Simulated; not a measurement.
# MgCl2: results and run times by method

The system is a crystal of composition MgCl2. A run at the HSE06 level (6 atoms, 2×2×4 k mesh) took 12 s, on 4 threads of an Arm Neoverse V1.

Cell: 6 atoms, space group P4_2/mnm, edges of 5.947, 5.947 and 3.714 Å, angles of 90°, 21.89 Å³ per atom. Single points with forces and stress, computed with an electronic-structure code. Settings: plane waves to 420 eV with PAW; no spin polarisation. Each one ran with 4 threads of an Arm Neoverse V1.

| Method | k mesh | Gap (eV) | Pressure (GPa) | Largest force (eV/Å) | Wall time | Notes |
| --- | --- | --- | --- | --- | --- | --- |
| PBEsol | 4×4×6 | 4.47 | −0.6 | 0.032 | 2.1 s | also fields on a grid |
| HSE06 | 2×2×4 | 6.08 | 0.3 | 0.045 | 12 s |  |

No ratio is drawn from the two times, since the runs differ in settings.

Starting cell: 6 atoms, space group P4_2/mnm, edges of 5.916, 5.916 and 3.708 Å, angles of 90°, 21.63 Å³ per atom. Relaxation of cell and atoms, run with an electronic-structure code. Further output: fields on a grid. Settings: plane waves to 500 eV with PAW; a 4×4×6 k mesh; no spin polarisation. r²SCAN+rVV10 took 90 s on 2 threads of an Arm Neoverse N1. Result: relaxed volume 21.57 Å³/atom, gap 5.56 eV.

The HSE06 run was launched with `dft run input.yaml --threads 4 --pin off --max-ram 4608MiB --backend cpu --events-out ev --progress --plain --runs-dir out`.

Each time is the wall time of a single run on a shared host, where other jobs can slow it. The program was a development build of December 2026, and later builds may differ in speed. Gaps are read on the k mesh, which can miss the band edges. Results belong to these settings; their convergence is not shown here.
